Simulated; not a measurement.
C6H6SSe: results and run times by method

C6H6SSe (SMILES C=Cc1cc(S)c[se]1) has 14 atoms, and is taken here as neutral and with spin multiplicity 1. A run at the CCSD(T)/def2-SVP level (164 basis functions) took 88 s, on 2 threads of an Intel Xeon at 2.7 GHz. Every run below took under five minutes.

Neighbour distances include: C–Se 1.87 to 1.89 Å, C–S 1.78 Å, C–C 1.34 to 1.45 Å, S–H 1.36 Å. Single points, computed with an electronic-structure code. Hardware for each run: 2 threads of an Intel Xeon at 2.7 GHz.

Method   Basis                       Energy (hartree)  Correlation energy (hartree)  Wall time  Notes
MP2      def2-TZVPP (360 functions)  −3029.52607       −1.40629                      32 s       20 frozen orbitals
CCSD(T)  def2-SVP (164 functions)    −3028.68433       −1.25580                      88 s       20 frozen orbitals

No cost ratio is given, since the runs differ in settings.

Another geometry was used too. Neighbour distances include: C–Se 1.85 to 1.88 Å, C–S 1.77 Å, C–C 1.33 to 1.44 Å, S–H 1.33 Å. Single point, run with an electronic-structure code. Settings: def2-SVP (164 functions); no search from other starts. r²SCAN-D4 took 3.6 s on 2 threads of an Intel Xeon at 2.7 GHz. Result: energy −3031.19963 hartree, HOMO–LUMO gap 3.08 eV.

The CCSD(T)/def2-SVP run was launched with:
    dft run input.yaml --threads 2 --pin off --max-ram 5220MiB --events-out events.jsonl --progress --plain --runs-dir runs

Each time is the wall time of a single run on a shared host, where other jobs can slow it. The times of the program are those of a development build of December 2026. Unless noted, its times include a search for a lower state from other starts. The results hold for the settings shown, and need not be converged.
